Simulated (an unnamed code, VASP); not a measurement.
# The cost of calculations on In8Ga4As12

The system is an interface cell of composition In8Ga4As12. A run at the HSE06 level (24 atoms, 4×3×1 k mesh) finished in 21 s in the unnamed code, on one NVIDIA GB200 GPU and 8 threads of an Arm Neoverse V2.

Cell: 24 atoms, edges of 4.002, 5.660 and 26.306 Å, angles of 90°. Single point with forces, populations and analysis of states, run with the unnamed code. Settings: plane waves to 420 eV with PAW; a 4×3×1 k mesh; no spin polarisation. HSE06 took 21 s on one NVIDIA GB200 GPU and 8 threads of an Arm Neoverse V2. Result: gap 0.38 eV, largest force 0.066 eV/Å.

The cell is the same as above. Single point with forces and stress, computed with VASP 6.6.1. Settings: plane waves to 400 eV with PAW (As, Ga_d, In_d); a 6×4×1 k mesh; no spin polarisation; PBEsol. Result: gap 0.14 eV, largest force 0.018 eV/Å.

The HSE06 run was launched with `dft run in.yaml --threads 8 --pin off --max-ram 118750MiB --runs-dir r --events-out ev --progress --plain --backend cuda --devices 0, --max-vram 170GiB`.

Each time is the wall time of a single run on a host shared with other jobs, which makes it rough. Other jobs may have used the GPU too. The times of the unnamed code are those of a development build of December 2026. Gaps lie between the cell's highest filled and lowest empty level on the k mesh. Results belong to these settings; their convergence is not shown here.
